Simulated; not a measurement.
# What BLYP and PBE0 cost for AlN2H6F

AlN2H6F has 10 atoms, and is taken here as neutral and with spin multiplicity 1. A geometry optimisation at the PBE0-D4/6-31G* level (76 basis functions) finished in 54 s, on 1 thread of an Arm Neoverse V1. Every run below took under a minute.

Neighbour distances at the start: Al–F 1.66 Å, Al–N 1.77 Å, Al–H 1.57 Å, N–H 1.01 to 1.04 Å. No bond of normal length joins AlNH3F and NH3, which come within 1.87 Å. Geometry optimisation, run with an electronic-structure code. Settings: 6-31G* (76 functions). PBE0-D4 took 54 s on 1 thread of an Arm Neoverse V1. Result: energy −455.16290 hartree, dipole 4.75 D.

Neighbour distances at the start: Al–F 1.70 Å, Al–N 1.78 Å, Al–H 1.58 Å, N–H 1.02 to 1.04 Å. No bond of normal length joins AlNH3F and NH3, which come within 2.12 Å. Geometry optimisation, run with an electronic-structure code. Settings: def2-SVP (90 functions). BLYP-D4 took 16 s on 2 threads of an Arm Neoverse V2. Result: energy −455.23919 hartree, dipole 4.77 D.

The PBE0-D4/6-31G* run was launched with `dft run input.yaml --threads 1 --pin off --max-ram 2048MiB --backend cpu --events-out ev --progress --plain --runs-dir out`.

Times are wall-clock times, each measured once on a shared host, where other jobs can slow it. The times of the program are those of a development build of December 2026. Unless noted, its times include a search for a lower state from other starts. The results hold for the settings shown, and need not be converged.
